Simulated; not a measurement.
Cs2Br2 at 9 levels of theory: results, times and hardware

Cs2Br2 has 4 atoms, and is taken here as neutral and with spin multiplicity 5, which need not be its ground state. A run at the RPA@PBE/def2-TZVP level (154 basis functions) took 24 s, on 4 threads of an Arm Neoverse N1, building on an earlier run. Every run below took under five minutes.

No bond of normal length joins Cs, Cs, Br and Br, which come within 4.85 Å. Single points, run with an electronic-structure code. Settings: def2-TZVP (154 functions); unrestricted; no search from other starts; core potential; started from an earlier run. Hardware for each run: 4 threads of an Arm Neoverse N1.

Method      Energy (hartree)  Correlation energy (hartree)  Wall time  Notes
LDA         −5181.22303       –                             84 s
PBE-D4      −5187.75081       –                             22 s
r²SCAN-D4   −5188.48738       –                             61 s
BHLYP-D4    −5188.40347       –                             30 s
PBE0-D4     −5187.91693       –                             29 s
r²SCAN0-D4  −5188.45844       –                             66 s
B2PLYP      −5187.57793       –                             32 s       18 frozen orbitals
MP2         −5185.20726       −0.70600                      17 s       18 frozen orbitals
RPA@PBE     −5185.57780       −1.11098                      24 s       18 frozen orbitals

No ratio to PBE-D4 is drawn for the higher levels, because of a start from an earlier run.

The RPA@PBE run was launched with:
    dft run in.yaml --threads 4 --pin off --events-out ev --progress --plain --max-ram 3916MiB

Times are wall-clock times, each measured once on a host shared with other jobs, which makes it rough. The program was a development build of December 2026, and later builds may differ in speed. Results belong to these settings; their convergence is not shown here.
